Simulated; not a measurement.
# PbI4: results and run times by method

The system is a crystal of composition PbI4. A run at the r²SCAN level (10 atoms, 6×4×4 k mesh) took 94 s, on 1 thread of an Intel Xeon 6975P-C (Granite Rapids). Every run below took under five minutes.

Cell: 10 atoms, space group Cmmm, edges of 6.439, 8.571 and 9.173 Å, angles of 90°, 50.62 Å³ per atom. Single points with forces and stress, run with an electronic-structure code. Settings: no spin polarisation. Each run used 1 thread of an Intel Xeon 6975P-C (Granite Rapids).
- PBE (plane waves to 420 eV with PAW; 4×4×4 mesh): 32 s; no gap, pressure 0.3 GPa, largest force 0.015 eV/Å
- r²SCAN (plane waves to 500 eV with PAW; 6×4×4 mesh): 94 s; no gap, pressure −0.3 GPa, largest force 0.034 eV/Å

No cost ratio is given, since the runs differ in settings.

The r²SCAN run was launched with `dft run input.yaml --threads 1 --pin off --max-ram 2560MiB --backend cpu --events-out ev --progress --plain --runs-dir out`.

Times are wall-clock times, each measured once on a shared host, where other jobs can slow it. The times of the program are those of a development build of December 2026. The results hold for the settings shown, and need not be converged.
